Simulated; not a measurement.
# The cost of calculations on Al15NO24

The system is a supercell of composition Al15NO24 with a charge of +1 per cell. A run at the HSE06 level (40 atoms, 1×1×1 shifted k mesh) needed 30 s, on 8 threads of an Intel Xeon Platinum 8488C (Sapphire Rapids), building on an earlier run.

Cell: 40 atoms, edges of 5.181, 10.361 and 10.361 Å, angles of 55.3°, 8.76 Å³ per atom. Single points with forces, computed with an electronic-structure code. Settings: a 1×1×1 shifted k mesh; spin-polarised; total moment held. Each run used 8 threads of an Intel Xeon Platinum 8488C (Sapphire Rapids).

| Method | Basis | Gap (eV) | Largest force (eV/Å) | Net moment (μB) | Wall time | Notes |
| --- | --- | --- | --- | --- | --- | --- |
| LDA | PAW (an earlier set), 420 eV | 0.97 | 0.725 | 1.00 | 2.9 s |  |
| PBE | PAW (an earlier set), 550 eV | 1.25 | 0.021 | 1.00 | 3.8 s |  |
| r²SCAN | PAW (an earlier set), 500 eV | 2.04 | 0.250 | 1.00 | 5.7 s |  |
| HSE06 | PAW (an earlier set), 420 eV | 3.39 | 0.927 | 1.00 | 30 s | started from an earlier run; also populations, field gradients and analysis of states |

No ratio to PBE is drawn for r²SCAN or HSE06, since the runs differ in settings. The gap is 2.42 eV wider with HSE06 than with LDA.

The HSE06 run was launched with `dft run input.yaml --threads 8 --pin off --max-ram 18841MiB --backend cpu --events-out ev --progress --plain --runs-dir out`.

Each time is the wall time of a single run on a host shared with other jobs, which makes it rough. The program was a development build of December 2026, and later builds may differ in speed. With spin, its times can include a search for a lower state. Gaps lie between the cell's highest filled and lowest empty level on the k mesh. The 1×1×1 mesh is coarse, and a denser one would cost more. Results belong to these settings; their convergence is not shown here.
